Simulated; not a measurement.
# NiHg5Te4Cl4 at 7 levels of theory: results, times and hardware

NiHg5Te4Cl4 has 14 atoms, and is taken here as neutral and with spin multiplicity 3, which need not be its ground state. A run at the RPA@PBE/def2-SVP level (367 basis functions) took 14 s, on one NVIDIA H100 GPU and 2 threads of an AMD EPYC 7R13 (Zen 3), building on an earlier run. Every run below took under a minute.

Neighbour distances: Hg–Te 2.72 to 3.06 Å, Hg–Cl 2.39 to 2.92 Å, Ni–Te 2.54 to 2.57 Å, Ni–Cl 2.19 Å. Single points, computed with an electronic-structure code. Settings: unrestricted; no search from other starts; core potential; started from an earlier run. Hardware for each run: one NVIDIA H100 GPU and 2 threads of an AMD EPYC 7R13 (Zen 3).

| Method | Basis | Energy (hartree) | Correlation energy (hartree) | Dipole (D) | Wall time | Notes |
| --- | --- | --- | --- | --- | --- | --- |
| PBE-D4 | def2-SVP (367 functions) | −5187.49993 | – | – | 8.5 s |  |
| r²SCAN-D4 | def2-TZVP (608 functions) | −5189.89510 | – | 5.49 | 14 s | density fitting; also forces |
| HSE06-D4 | def2-TZVP (608 functions) | −5188.41880 | – | – | 19 s | density fitting |
| PBE0-D4 | def2-SVP (367 functions) | −5187.51704 | – | – | 16 s |  |
| ωB97M-V | def2-TZVP (608 functions) | −5188.53388 | – | – | 40 s | density fitting |
| MP2 | def2-SVP (367 functions) | −5178.26759 | −3.21887 | – | 18 s | 41 frozen orbitals |
| RPA@PBE | def2-SVP (367 functions) | −5179.26279 | −4.60291 | – | 14 s | 41 frozen orbitals |

No ratio to PBE-D4/def2-SVP is drawn for the higher levels, because of different settings or a start from an earlier run.

The RPA@PBE/def2-SVP run was launched with `dft run in.yaml --threads 2 --pin off --events-out ev --progress --plain --max-ram 31744MiB --backend cuda --devices 0, --max-vram 18GiB`.

Times are wall-clock times, each measured once on a shared host, where other jobs can slow it. Other jobs may have used the GPU too. The times of the program are those of a development build of December 2026. The results hold for the settings shown, and need not be converged.
